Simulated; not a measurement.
# Timings for C8H8O3: BLYP, CCSD(T) and more

C8H8O3 (SMILES COc1cccc(C(=O)O)c1) has 19 atoms, and is taken here as neutral and with spin multiplicity 1. A run at the CCSD(T)/def2-TZVPP level (453 basis functions) needed 32 s, on one NVIDIA H100 GPU and 4 threads of an AMD EPYC 7R13 (Zen 3). Every run below took under a minute.

Neighbour distances: C–O 1.20 to 1.41 Å, C–C 1.38 to 1.48 Å, O–H 0.97 Å, C–H 1.08 to 1.10 Å. Single points, computed with an electronic-structure code. Each run used one NVIDIA H100 GPU and 4 threads of an AMD EPYC 7R13 (Zen 3).

| Method | Basis | Energy (hartree) | Correlation energy (hartree) | HOMO–LUMO gap (eV) | Dipole (D) | Wall time | Notes |
| --- | --- | --- | --- | --- | --- | --- | --- |
| BLYP-D4 | def2-TZVPP (453 functions) | −535.44652 | – | 3.41 | – | 2.2 s |  |
| revPBE-D4 | def2-TZVPP (453 functions) | −535.47044 | – | 3.44 | – | 2.1 s |  |
| B97M-V | def2-TZVPP (453 functions) | −535.51925 | – | 3.81 | – | 3.0 s |  |
| r²SCAN-D4 | def2-TZVPP (453 functions) | −535.28594 | – | 3.71 | 2.75 | 2.8 s | also forces |
| HSE06-D4 | def2-TZVPP (453 functions) | −534.94595 | – | 4.54 | – | 2.4 s |  |
| PBE0-D4 | def2-TZVPP (453 functions) | −534.97414 | – | 5.30 | – | 2.2 s |  |
| r²SCAN0-D4 | def2-TZVPP (453 functions) | −535.21348 | – | 5.49 | – | 2.4 s |  |
| PBE-QIDH | def2-TZVPP (453 functions) | −534.87170 | – | – | – | 3.1 s | 11 frozen orbitals |
| MP2 | def2-QZVPP (867 functions) | −534.53485 | −2.09649 | – | – | 6.0 s | 11 frozen orbitals |
| RPA@PBE | def2-TZVPP (453 functions) | −535.34335 | −3.04246 | – | – | 3.8 s | 11 frozen orbitals |
| CCSD(T) | def2-TZVPP (453 functions) | −534.49696 | −2.08134 | – | – | 32 s | 11 frozen orbitals |

No ratio to BLYP-D4/def2-TZVPP is drawn for the higher levels, because of different settings or a GPU on a shared host.

The CCSD(T)/def2-TZVPP run was launched with `dft run in.yaml --threads 4 --pin off --events-out ev --progress --plain --max-ram 46080MiB --backend cuda --devices 0, --max-vram 37GiB`.

Times are wall-clock times, each measured once on a shared host, where other jobs can slow it. Other jobs may have used the GPU too. The program was a development build of December 2026, and later builds may differ in speed. Unless noted, its times include a search for a lower state from other starts. The results hold for the settings shown, and need not be converged.
